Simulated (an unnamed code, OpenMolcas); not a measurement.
# How long does CCSD(T) take for C2H8GaN?

C2H8GaN has 12 atoms, and is taken here with a charge of +1 and with spin multiplicity 2. A run at the CCSD(T)/cc-pVDZ level (109 basis functions) needed 5.4 min in the unnamed code, on 1 thread of an Arm Neoverse V1.

Neighbour distances: Ga–N 1.82 Å, Ga–C 1.97 Å, N–H 1.01 Å, C–H 1.09 Å. Single points, computed with the unnamed code. Settings: cc-pVDZ (109 functions); unrestricted. Each one ran with 1 thread of an Arm Neoverse V1.

| Method | Energy (hartree) | Correlation energy (hartree) | Wall time | Notes |
| --- | --- | --- | --- | --- |
| PBE | −2059.81862 | – | 38 s |  |
| SVWN5 | −2056.03990 | – | 20 s |  |
| r²SCAN | −2060.20422 | – | 2.0 min |  |
| HF | −2057.80704 | – | 17 s |  |
| B3LYP | −2060.34715 | – | 52 s |  |
| PBE0 | −2059.87736 | – | 54 s |  |
| MP2 | −2058.31476 | −0.50772 | 18 s | 12 frozen orbitals |
| CCSD(T) | −2058.38790 | −0.58086 | 5.4 min | 12 frozen orbitals |

No ratio to PBE is drawn for the higher levels, because of different settings or searches for a lower state. MP2 gives 87 % of the correlation energy of CCSD(T).

The geometry is the same as above. Single points, run with OpenMolcas 26.06. Settings: cc-pVDZ (109 functions); unrestricted. Hardware for each run: 1 thread of an AMD EPYC 7R43 (Zen 3).

| Method | Energy (hartree) |
| --- | --- |
| PBE | −2059.81862 |
| r²SCAN | −2060.19950 |
| HF | −2057.80704 |
| B3LYP | −2060.34280 |

The CCSD(T) run was launched with `dft run in.yaml --threads 1 --pin off --max-ram 3480MiB --events-out events.jsonl --progress --plain --runs-dir runs`.

Each time is the wall time of a single run on a shared host, where other jobs can slow it. The unnamed code was a development build of December 2026, and later builds may differ in speed. Unless noted, its times include a search for a lower state from other starts. Results belong to these settings; their convergence is not shown here.
